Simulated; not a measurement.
# CH4BNS at 6 levels of theory: results, times and hardware

CH4BNS has 8 atoms, and is taken here as neutral and with spin multiplicity 1. A run at the CCSD(T)/def2-TZVPP level (191 basis functions) needed 53 s, on 2 threads of an Arm Neoverse V1. Every run below took under a minute.

Neighbour distances include: C–S 1.60 Å, B–N 1.23 Å, N–H 1.00 Å, C–H 1.09 Å. No bond of normal length joins BNH2 and CH2S, which come within 2.42 Å. Single points, run with an electronic-structure code. Settings: def2-TZVPP (191 functions). Each run used 2 threads of an Arm Neoverse V1.

| Method | Energy (hartree) | Correlation energy (hartree) | HOMO–LUMO gap (eV) | Wall time | Notes |
| --- | --- | --- | --- | --- | --- |
| PBE-D4 | −517.99801 | – | – | 1.8 s |  |
| r²SCAN-D4 | −518.22322 | – | – | 3.7 s |  |
| B3LYP-D4 | −518.36572 | – | – | 2.7 s |  |
| PBE0-D4 | −518.03588 | – | 4.31 | 2.6 s |  |
| ωB97M-V | −518.25325 | – | – | 8.5 s |  |
| CCSD(T) | −517.59523 | −0.71146 | – | 53 s | 8 frozen orbitals |

At the same numerical settings on the same kind of machine, r²SCAN-D4 took about 2.1 times as long as PBE-D4, ωB97M-V about 4.9 times and CCSD(T) about 30 times.

The CCSD(T) run was launched with `dft run in.yaml --threads 2 --pin off --events-out ev --progress --plain --max-ram 4352MiB`.

Times are wall-clock times, each measured once on a shared host, where other jobs can slow it. The program was a development build of December 2026, and later builds may differ in speed. Unless noted, its times include a search for a lower state from other starts. Results belong to these settings; their convergence is not shown here.
